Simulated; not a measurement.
# C5H6N2OSi at 3 levels of theory: results, times and hardware

C5H6N2OSi (SMILES O=Cc1ncncc1[SiH3]) has 15 atoms, and is taken here as neutral and with spin multiplicity 1. A run at the CCSD(T)/def2-SVP level (160 basis functions) took 88 s, on 2 threads of an Intel Xeon at 2.7 GHz. Every run below took under five minutes.

Neighbour distances include: Si–C 1.90 Å, C–O 1.21 Å, C–N 1.33 Å, C–C 1.40 to 1.49 Å. Single points, run with an electronic-structure code. Hardware for each run: 2 threads of an Intel Xeon at 2.7 GHz.

| Method | Basis | Energy (hartree) | Correlation energy (hartree) | Wall time | Notes |
| --- | --- | --- | --- | --- | --- |
| MP2 | def2-TZVPP (374 functions) | −667.17765 | −1.51250 | 35 s | 13 frozen orbitals |
| CCSD(T) | def2-SVP (160 functions) | −666.46832 | −1.33318 | 88 s | 13 frozen orbitals |

No ratio is drawn from the two times, since the runs differ in settings.

Another geometry was used too. Neighbour distances include: Si–C 1.89 Å, C–O 1.21 Å, C–N 1.32 to 1.33 Å, C–C 1.40 to 1.47 Å. Single point, run with an electronic-structure code. Settings: def2-SVP (160 functions); no search from other starts. r²SCAN-D4 took 3.6 s on 2 threads of an Intel Xeon at 2.7 GHz. Result: energy −667.73377 hartree, HOMO–LUMO gap 2.77 eV.

The CCSD(T)/def2-SVP run was launched with `dft run input.yaml --threads 2 --pin off --max-ram 5220MiB --events-out events.jsonl --progress --plain --runs-dir runs`.

Times are wall-clock times, each measured once on a shared host, where other jobs can slow it. The times of the program are those of a development build of December 2026. Unless noted, its times include a search for a lower state from other starts. Results belong to these settings; their convergence is not shown here.
